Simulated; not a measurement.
# How long does CCSD(T) take for BeS2?

BeS2 has 3 atoms, and is taken here with a charge of −1 and with spin multiplicity 2. A run at the CCSD(T)/def2-TZVPPD level (124 basis functions) took 9.5 s, on 4 threads of an Arm Neoverse V2, building on an earlier run. Every run below took under a minute.

Neighbour distances: Be–S 1.87 Å. Single points, computed with an electronic-structure code. Settings: unrestricted; no search from other starts. Each one ran with 4 threads of an Arm Neoverse V2.

| Method | Basis | Energy (hartree) | Correlation energy (hartree) | Wall time | Notes |
| --- | --- | --- | --- | --- | --- |
| PBE-D4 | def2-TZVPD (114 functions) | −810.91347 | – | 2.9 s | started from an earlier run |
| r²SCAN-D4 | def2-TZVPD (114 functions) | −811.21847 | – | 11 s | started from an earlier run |
| HF | 6-31G (35 functions) | −809.74623 | – | 0.20 s |  |
| HSE06-D4 | def2-TZVPD (114 functions) | −810.95882 | – | 3.9 s | started from an earlier run |
| r²SCAN0-D4 | def2-TZVPD (114 functions) | −811.20402 | – | 12 s | started from an earlier run |
| r²SCANh-D4 | def2-TZVPD (114 functions) | −811.21242 | – | 12 s | started from an earlier run |
| MP2 | def2-TZVPD (114 functions) | −810.22188 | −0.38619 | 0.80 s | 10 frozen orbitals; started from an earlier run |
| RPA@PBE | def2-TZVPD (114 functions) | −810.50393 | −0.70937 | 6.5 s | 10 frozen orbitals; started from an earlier run |
| CCSD(T) | def2-TZVPPD (124 functions) | −810.29208 | −0.45633 | 9.5 s | 10 frozen orbitals; started from an earlier run |

No ratio to PBE-D4/def2-TZVPD is drawn for the higher levels, because of different settings or a start from an earlier run. The T1 diagnostic reaches 0.061, so coupled cluster is less dependable here than usual.

The CCSD(T)/def2-TZVPPD run was launched with `dft run in.yaml --threads 4 --pin off --events-out ev --progress --plain --max-ram 3916MiB`.

Each time is the wall time of a single run on a shared host, where other jobs can slow it. The program was a development build of December 2026, and later builds may differ in speed. Results belong to these settings; their convergence is not shown here.
